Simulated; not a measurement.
# What PBE and PBE0 cost for NiH2S2

NiH2S2 has 5 atoms, and is taken here with a charge of −1 and with spin multiplicity 2. A run at the PBE0-D4/def2-TZVPD level (158 basis functions) finished in 9.5 s, on 4 threads of an Arm Neoverse V2, building on an earlier run. Every run below took under a minute.

Neighbour distances: Ni–S 2.14 Å, S–H 1.35 Å. Single points, computed with an electronic-structure code. Settings: unrestricted. Each run used 4 threads of an Arm Neoverse V2.

| Method | Basis | Energy (hartree) | Wall time | Notes |
| --- | --- | --- | --- | --- |
| PBE-D4 | def2-TZVPD (158 functions) | −2305.53173 | 2.2 s | no search from other starts; started from an earlier run |
| r²SCAN-D4 | def2-TZVPD (158 functions) | −2306.03230 | 11 s | no search from other starts; started from an earlier run |
| PBE0-D4 | def2-TZVPD (158 functions) | −2305.57917 | 9.5 s | no search from other starts; started from an earlier run |
| ωB97M-V | 6-31G (57 functions) | −2305.55086 | 29 s |  |

No ratio to PBE-D4/def2-TZVPD is drawn for r²SCAN-D4/def2-TZVPD, PBE0-D4/def2-TZVPD or ωB97M-V/6-31G, because of different settings or a start from an earlier run. The highest filled level lies above zero in at least one run, where the extra charge is then held only by the finite basis.

The PBE0-D4/def2-TZVPD run was launched with `dft run in.yaml --threads 4 --pin off --events-out ev --progress --plain --max-ram 3916MiB`.

Each time is the wall time of a single run on a host shared with other jobs, which makes it rough. The program was a development build of December 2026, and later builds may differ in speed. Unless noted, its times include a search for a lower state from other starts. The results hold for the settings shown, and need not be converged.
